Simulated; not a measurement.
# How long does CCSD(T) take for CH5GeN?

CH5GeN has 8 atoms, and is taken here as neutral and with spin multiplicity 1. A run at the CCSD(T)/def2-TZVPP level (180 basis functions) took 60 s, on 2 threads of an Arm Neoverse V1. Every run below took under five minutes.

Neighbour distances include: Ge–N 1.82 Å, C–N 1.44 Å, Ge–H 1.60 Å, N–H 1.01 Å. Single points, run with an electronic-structure code. Settings: def2-TZVPP (180 functions). Each run used 2 threads of an Arm Neoverse V1.

| Method | Energy (hartree) | Correlation energy (hartree) | HOMO–LUMO gap (eV) | Wall time | Notes |
| --- | --- | --- | --- | --- | --- |
| PBE-D4 | −2172.45865 | – | – | 2.0 s |  |
| r²SCAN-D4 | −2172.82421 | – | – | 4.0 s |  |
| B3LYP-D4 | −2172.95593 | – | – | 2.9 s |  |
| PBE0-D4 | −2172.51793 | – | 4.92 | 2.7 s |  |
| ωB97M-V | −2172.72717 | – | – | 9.0 s |  |
| CCSD(T) | −2171.29630 | −0.68140 | – | 60 s | 11 frozen orbitals |

With matching settings and hardware, r²SCAN-D4 took about 2.0 times as long as PBE-D4, ωB97M-V about 4.5 times and CCSD(T) about 30 times.

The CCSD(T) run was launched with `dft run in.yaml --threads 2 --pin off --events-out ev --progress --plain --max-ram 4352MiB`.

Times are wall-clock times, each measured once on a shared host, where other jobs can slow it. The program was a development build of December 2026, and later builds may differ in speed. Unless noted, its times include a search for a lower state from other starts. Results belong to these settings; their convergence is not shown here.
